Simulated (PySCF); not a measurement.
# C8H16Si: results and run times by method

C8H16Si (SMILES C=C(C)[SiH]1CCCCC1) has 25 atoms, and is taken here as neutral and with spin multiplicity 1. An NMR calculation at the PBE0/pcSseg-1 level (240 basis functions) finished in 60 s in PySCF, on 1 thread of an Arm Neoverse V2.

Neighbour distances: Si–C 1.88 to 1.89 Å, C–C 1.34 to 1.53 Å, Si–H 1.50 Å, C–H 1.09 to 1.11 Å. NMR calculations, computed with PySCF 2.14.0 (with in-house routines). Settings: pcSseg-1 (240 functions); density fitting. Each run used 1 thread of an Arm Neoverse V2.

| Method | Mean C shielding (ppm) | Mean H shielding (ppm) | HOMO–LUMO gap (eV) | Wall time | Notes |
| --- | --- | --- | --- | --- | --- |
| KT2 | 131.3 | 29.02 | 5.07 | 75 s |  |
| PBE0 | 131.4 | 29.18 | 7.16 | 60 s | also field gradients and fields on a grid |

No cost ratio is given, since the runs differ in settings.

Each time is the wall time of a single run on a shared host, where other jobs can slow it. Results belong to these settings; their convergence is not shown here.
